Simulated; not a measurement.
Timings for B2S: PBE, CCSDT(Q) and more

B2S has 3 atoms, and is taken here as neutral and with spin multiplicity 5, which need not be its ground state. A run at the CCSDT(Q)/cc-pVDZ level (46 basis functions) finished in 2.1 min, on 1 thread of an AMD EPYC.

Neighbour distances: B–S 1.62 Å, B–B 1.59 Å. Single points, run with an electronic-structure code. Settings: cc-pVDZ (46 functions). Hardware for each run: 1 thread of an AMD EPYC.

Method    Energy (hartree)  Correlation energy (hartree)  Dipole (D)  Wall time  Notes
LDA       −445.70550        –                             –           7.5 s      unrestricted
PBE       −447.40434        –                             –           12 s       unrestricted
r²SCAN    −447.60636        –                             1.81        11 s       unrestricted; also forces
HF        −446.73282        –                             –           4.7 s      unrestricted
B3LYP     −447.67420        –                             –           6.5 s      unrestricted
HSE06     −447.43959        –                             –           5.5 s      unrestricted
ωB97M-V   −447.60952        –                             1.89        19 s       unrestricted; also forces
B2PLYP    −447.45588        –                             –           7.5 s      7 frozen orbitals; unrestricted
MP2       −446.93293        −0.20519                      –           3.4 s      7 frozen orbitals; restricted open-shell; no search from other starts
RPA@PBE   −447.09999        −0.38711                      –           15 s       7 frozen orbitals; unrestricted
CCSD(T)   −446.97484        −0.24202                      –           26 s       7 frozen orbitals; unrestricted; also forces
CCSDT(Q)  −446.97697        −0.24416                      –           2.1 min    7 frozen orbitals; unrestricted

No ratio to PBE is drawn for the higher levels, because of different settings or searches for a lower state. CCSDT(Q) lies 2.13 millihartree below CCSD(T). A busy host probably lengthened several of these runs.

The CCSDT(Q) run was launched with:
    dft run in.yaml --threads 1 --pin off --events-out ev --progress --plain --max-ram 2393MiB

Times are wall-clock times, each measured once on a host shared with other jobs, which makes it rough. The program was a development build of December 2026, and later builds may differ in speed. Unless noted, its times include a search for a lower state from other starts. Results belong to these settings; their convergence is not shown here.
